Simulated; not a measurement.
# What PBE and HSE06 cost for BeGa47N48

The system is a supercell of composition BeGa47N48 with a charge of −1 per cell. A run at the HSE06 level (96 atoms, 1×1×1 shifted k mesh) needed 57 s, on one NVIDIA H100 GPU and 4 threads of an AMD EPYC 7R13 (Zen 3), building on an earlier run.

Cell: 96 atoms, edges of 11.150, 11.150 and 10.487 Å, angles of 90°, 90° and 120°, 11.76 Å³ per atom. Single points with forces, computed with an electronic-structure code. Settings: no spin polarisation. Each one ran with one NVIDIA H100 GPU and 4 threads of an AMD EPYC 7R13 (Zen 3).
- PBE (plane waves to 420 eV with PAW (an earlier set); 2×2×2 shifted mesh; started from an earlier run; also populations and analysis of states): 21 s; gap 2.58 eV, largest force 0.023 eV/Å
- r²SCAN (plane waves to 500 eV with PAW (an earlier set); 1×1×1 shifted mesh): 8.3 s; gap 3.57 eV, largest force 0.288 eV/Å
- HSE06 (plane waves to 420 eV with PAW (an earlier set); 1×1×1 shifted mesh; started from an earlier run; also populations and analysis of states): 57 s; gap 4.40 eV, largest force 0.328 eV/Å

No ratio to PBE is drawn for r²SCAN or HSE06, since the runs differ in settings.

Another structure of this composition, at the start: 96 atoms, edges of 9.548, 11.025 and 10.371 Å, angles of 90°, 11.37 Å³ per atom. Relaxation of the atoms, computed with an electronic-structure code. Further output: populations and analysis of states. Settings: plane waves to 420 eV with PAW; a 1×1×1 shifted k mesh; no spin polarisation; symmetry off. HSE06 took 70 s on one NVIDIA GB300 GPU and 8 threads of an Arm Neoverse V2. Result: gap 4.30 eV.

The HSE06 (relaxation) run was launched with `dft run in.yaml --threads 8 --pin off --max-ram 118750MiB --runs-dir r --events-out ev --progress --plain --backend cuda --devices 0,`.

Times are wall-clock times, each measured once on a shared host, where other jobs can slow it. Other jobs may have used the GPU too. The times of the program are those of a development build of December 2026. Gaps lie between the cell's highest filled and lowest empty level on the k mesh. Results belong to these settings; their convergence is not shown here.
